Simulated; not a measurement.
What PBE and PBE0 cost for Sn12H17O20

Sn12H17O20 has 49 atoms, and is taken here with a charge of +3 and with spin multiplicity 3, which need not be its ground state. A run at the PBE0-D4/def2-SVP level (677 basis functions) finished in 22 s, on one NVIDIA H100 GPU and 4 threads of an AMD EPYC 7R13 (Zen 3). Every run below took under a minute.

Neighbour distances: Sn–Sn 3.30 to 3.45 Å, Sn–O 2.03 to 2.31 Å, Sn–H 1.70 to 1.71 Å, O–H 0.98 Å. Single points, computed with an electronic-structure code. Settings: def2-SVP (677 functions); unrestricted; no search from other starts; density fitting; core potential. Each run used one NVIDIA H100 GPU and 4 threads of an AMD EPYC 7R13 (Zen 3).

Method   Energy (hartree)  Wall time  Notes
PBE-D4   −4083.45982       26 s       started from an earlier run
PBE0-D4  −4083.45640       22 s

No cost ratio is given, since the runs differ in settings.

The PBE0-D4 run was launched with:
    dft run in.yaml --threads 4 --pin off --events-out ev --progress --plain --max-ram 46080MiB --backend cuda --devices 0, --max-vram 37GiB

Times are wall-clock times, each measured once on a host shared with other jobs, which makes it rough. Other jobs may have used the GPU too. The program was a development build of December 2026, and later builds may differ in speed. The results hold for the settings shown, and need not be converged.
